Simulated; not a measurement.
# The cost of calculations on CH2BBrF

CH2BBrF has 6 atoms, and is taken here with a charge of +1 and with spin multiplicity 1. A run at the r²SCAN-D4/def2-SVP level (84 basis functions) finished in 4.2 s, on 1 thread of an AMD EPYC (Zen 3). Every run below took under ten seconds.

Neighbour distances include: C–Br 1.92 Å, B–F 1.25 Å, B–C 1.41 Å, Br–H 1.43 Å. Single points, run with an electronic-structure code. Each run used 1 thread of an AMD EPYC (Zen 3).
- r²SCAN-D4 (def2-SVP, 84 functions; no search from other starts): 4.2 s; energy −2737.26943 hartree, HOMO–LUMO gap 3.40 eV
- HF (STO-3G, 35 functions): 0.76 s; energy −2705.35630 hartree

No ratio is drawn from the two times, since the runs differ in settings.

The r²SCAN-D4/def2-SVP run was launched with `dft run input.yaml --threads 1 --pin off --max-ram 2610MiB --events-out events.jsonl --progress --plain --runs-dir runs`.

Each time is the wall time of a single run on a shared host, where other jobs can slow it. The times of the program are those of a development build of December 2026. Unless noted, its times include a search for a lower state from other starts. Results belong to these settings; their convergence is not shown here.
